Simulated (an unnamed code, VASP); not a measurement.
# What PBE0 cost for OsNiO2

The system is a crystal of composition OsNiO2. A run at the PBE0 level (4 atoms, 8×8×8 k mesh) took 5.7 min in the unnamed code, on 2 threads of an Arm Neoverse V2.

Cell: 4 atoms, space group R-3m, edges of 2.811, 2.811 and 6.076 Å, angles of 103.4°, 90° and 120°, 10.01 Å³ per atom. Single point with forces, stress, DOS, Bader charges, populations and fields on a grid, computed with the unnamed code. Settings: plane waves to 420 eV with PAW; an 8×8×8 k mesh; spin-polarised. PBE0 took 5.7 min on 2 threads of an Arm Neoverse V2. Result: no gap, pressure 14.5 GPa, largest force 4.579 eV/Å, net moment 0.49 μB.

The forces show that the atoms are well away from equilibrium.

Another cell: 8 atoms, space group R-3m, edges of 4.756, 4.756 and 4.923 Å, angles of 61.1°, 90° and 60°, 10.01 Å³ per atom. Single point with forces, stress and populations, run with VASP 6.6.1. Settings: plane waves to 660 eV with PAW (Ni, O, Os); a 5×5×5 k mesh; spin-polarised; symmetry off; r²SCAN+U (U = 1.23 eV on Ni, 1.21 eV on Os) with 1 MPI rank on an Intel Xeon (Emerald Rapids). Result: no gap, pressure 126.3 GPa, largest force 0.356 eV/Å.

The PBE0 run was launched with `dft run input.yaml --threads 2 --pin off --max-ram 5120MiB --backend cpu --events-out ev --progress --plain --runs-dir out`.

Each time is the wall time of a single run on a host shared with other jobs, which makes it rough. The unnamed code was a development build of December 2026, and later builds may differ in speed. With spin, its times can include a search for a lower state. Results belong to these settings; their convergence is not shown here.
